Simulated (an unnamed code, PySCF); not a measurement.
# C2H3Cl3: r²SCAN and B3LYP

C2H3Cl3 (SMILES ClCC(Cl)Cl) has 8 atoms, and is taken here as neutral and with spin multiplicity 3, which need not be its ground state. A run at the B3LYP-D4/def2-TZVP level (191 basis functions) took 82 s in PySCF, on 4 threads of an Intel Xeon 6975P-C (Granite Rapids).

Neighbour distances: C–Cl 1.78 to 1.80 Å, C–C 1.51 Å, C–H 1.08 to 1.09 Å. Single point, run with PySCF 2.14.0. Settings: def2-TZVP (191 functions); unrestricted; density fitting. B3LYP-D4 took 82 s on 4 threads of an Intel Xeon 6975P-C (Granite Rapids). Result: energy −1458.51667 hartree, dipole 1.02 D.

Another geometry was used too. Neighbour distances: C–Cl 1.78 Å, C–C 1.51 Å, C–H 1.09 Å. Single point, run with the unnamed code. Settings: def2-SVP (97 functions); unrestricted; no search from other starts; r²SCAN-D4. Result: energy −1457.75081 hartree.

The B3LYP-D4/def2-TZVP run was launched with `python input.py`.

Times are wall-clock times, each measured once on a shared host, where other jobs can slow it. The unnamed code was a development build of December 2026. The results hold for the settings shown, and need not be converged.
